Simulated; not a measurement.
# Timings for C3H12O7SiTi: PBE, CCSD(T) and more

C3H12O7SiTi has 24 atoms, and is taken here as neutral and with spin multiplicity 1. A run at the CCSD(T)/def2-TZVP level (444 basis functions) took 73 s, on one NVIDIA H100 GPU and 4 threads of an AMD EPYC 7R13 (Zen 3). Every run below took under five minutes.

Neighbour distances include: Ti–Si 3.20 Å, Ti–O 1.76 to 1.82 Å, Si–O 1.63 to 1.67 Å, C–O 1.40 to 1.41 Å. Single points, run with an electronic-structure code. Each one ran with one NVIDIA H100 GPU and 4 threads of an AMD EPYC 7R13 (Zen 3).

| Method | Basis | Energy (hartree) | Dipole (D) | Wall time | Notes |
| --- | --- | --- | --- | --- | --- |
| LDA | def2-TZVPP | −1779.74819 | 2.43 | 2.6 s | also forces |
| PBE-D4 | def2-TZVPP | −1786.72635 | 2.32 | 2.9 s | also forces |
| B97M-V | def2-TZVPP | −1787.34120 | 2.25 | 5.0 s | also forces |
| r²SCAN-D4 | def2-TZVPP | −1787.42375 | 2.34 | 3.7 s | also forces |
| B3LYP-D4 | def2-TZVPP | −1787.86682 | 2.38 | 3.7 s | also forces |
| PBE0-D4 | def2-TZVPP | −1786.76475 | 2.33 | 3.4 s | also forces |
| ωB97M-V | def2-TZVPP | −1787.48850 | 2.32 | 5.5 s | also forces |
| B2PLYP | def2-TZVPP | −1787.06184 | – | 4.3 s |  |
| MP2 | def2-TZVPP | −1785.41228 | – | 3.1 s |  |
| CCSD(T) | def2-TZVP (444 functions) | −1785.47560 | – | 73 s |  |

No ratio to PBE-D4/def2-TZVPP is drawn for the higher levels, because of different settings or a GPU on a shared host.

Each time is the wall time of a single run on a shared host, where other jobs can slow it. Other jobs may have used the GPU too. The program was a development build of December 2026, and later builds may differ in speed. Unless noted, its times include a search for a lower state from other starts. The results hold for the settings shown, and need not be converged.
